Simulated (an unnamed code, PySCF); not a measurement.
# Timings for C3H5FS: CCSD(T) and more

C3H5FS (SMILES FC1CC1S) has 10 atoms, and is taken here as neutral and with spin multiplicity 1. A run at the CCSD(T)/def2-SVP level (99 basis functions) finished in 8.1 s in the unnamed code, on 2 threads of an Arm Neoverse V1.

Neighbour distances include: C–S 1.80 Å, C–F 1.36 Å, C–C 1.49 to 1.50 Å, S–H 1.33 Å. NMR calculations, computed with PySCF 2.14.0 (with in-house routines). Settings: pcSseg-1 (117 functions); density fitting. Hardware for each run: 1 thread of an Arm Neoverse V2.
- BP86 (also field gradients): mean C shielding 141.9 ppm, mean H shielding 29.43 ppm, HOMO–LUMO gap 5.29 eV
- PBE0 (also field gradients): mean C shielding 149.1 ppm, mean H shielding 29.44 ppm, HOMO–LUMO gap 7.52 eV
- ωB97X: mean C shielding 152.5 ppm, mean H shielding 29.55 ppm, HOMO–LUMO gap 12.11 eV

No ratio to BP86 is drawn for PBE0 or ωB97X, since the runs differ in settings.

Another geometry was used too. Neighbour distances include: C–S 1.80 Å, C–F 1.36 Å, C–C 1.49 to 1.52 Å, S–H 1.35 Å. Single points, run with the unnamed code. Each run used 2 threads of an Arm Neoverse V1.
- MP2 (def2-TZVPP, 236 functions; 9 frozen orbitals): 5.7 s; energy −614.45638 hartree, correlation energy −0.92300 hartree
- CCSD(T) (def2-SVP, 99 functions; 9 frozen orbitals): 8.1 s; energy −613.93670 hartree, correlation energy −0.79431 hartree

No cost ratio is given, since the runs differ in settings.

Another geometry was used too. Neighbour distances include: C–S 1.80 Å, C–F 1.36 Å, C–C 1.50 Å, S–H 1.33 Å. Single point, computed with the unnamed code. Settings: def2-SVP (99 functions); no search from other starts. r²SCAN-D4 took 2.0 s on 2 threads of an Arm Neoverse V1. Result: energy −614.88549 hartree, HOMO–LUMO gap 5.82 eV.

The CCSD(T)/def2-SVP run was launched with `dft run input.yaml --threads 2 --pin off --max-ram 5220MiB --events-out events.jsonl --progress --plain --runs-dir runs`.

Each time is the wall time of a single run on a shared host, where other jobs can slow it. The unnamed code was a development build of December 2026, and later builds may differ in speed. Unless noted, its times include a search for a lower state from other starts. The results hold for the settings shown, and need not be converged.
